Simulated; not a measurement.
# What PBE and HSE06 cost for CuGa47N48

The system is a supercell of composition CuGa47N48 with a charge of −1 per cell. A run at the HSE06 level (96 atoms, 1×1×1 shifted k mesh) took 2.4 min, on one NVIDIA H100 GPU and 4 threads of an AMD EPYC 7R13 (Zen 3), building on an earlier run. Every run below took under five minutes.

Cell: 96 atoms, edges of 11.150, 11.150 and 10.487 Å, angles of 90°, 90° and 120°, 11.76 Å³ per atom. Single points with forces, run with an electronic-structure code. Settings: a 1×1×1 shifted k mesh; spin-polarised; total moment held. Each one ran with one NVIDIA H100 GPU and 4 threads of an AMD EPYC 7R13 (Zen 3).
- PBE (plane waves to 420 eV with PAW (an earlier set); started from an earlier run): 6.2 s; gap 0.14 eV, largest force 0.030 eV/Å, net moment 1.00 μB
- r²SCAN (plane waves to 500 eV with PAW (an earlier set)): 7.4 s; gap 0.53 eV, largest force 0.143 eV/Å, net moment 1.00 μB
- HSE06 (plane waves to 420 eV with PAW (an earlier set); started from an earlier run; also populations, field gradients and analysis of states): 2.4 min; gap 2.42 eV, largest force 0.172 eV/Å, net moment 1.00 μB

No ratio to PBE is drawn for r²SCAN or HSE06, since the runs differ in settings. The gap is 2.28 eV wider with HSE06 than with PBE.

Another structure of this composition, at the start: 96 atoms, edges of 9.548, 11.025 and 10.371 Å, angles of 90°, 11.37 Å³ per atom. Relaxation of the atoms, computed with an electronic-structure code. Further output: populations and analysis of states. Settings: plane waves to 420 eV with PAW; a 1×1×1 shifted k mesh; spin-polarised; symmetry off. HSE06 took 2.6 min on one NVIDIA GB200 GPU and 8 threads of an Arm Neoverse V2. Result: gap 2.43 eV, net moment 1.00 μB.

The HSE06 (relaxation) run was launched with `dft run in.yaml --threads 8 --pin off --max-ram 118750MiB --runs-dir r --events-out ev --progress --plain --backend cuda --devices 0, --max-vram 170GiB`.

Each time is the wall time of a single run on a shared host, where other jobs can slow it. Other jobs may have used the GPU too. The program was a development build of December 2026, and later builds may differ in speed. With spin, its times can include a search for a lower state. Gaps lie between the cell's highest filled and lowest empty level on the k mesh. The results hold for the settings shown, and need not be converged.
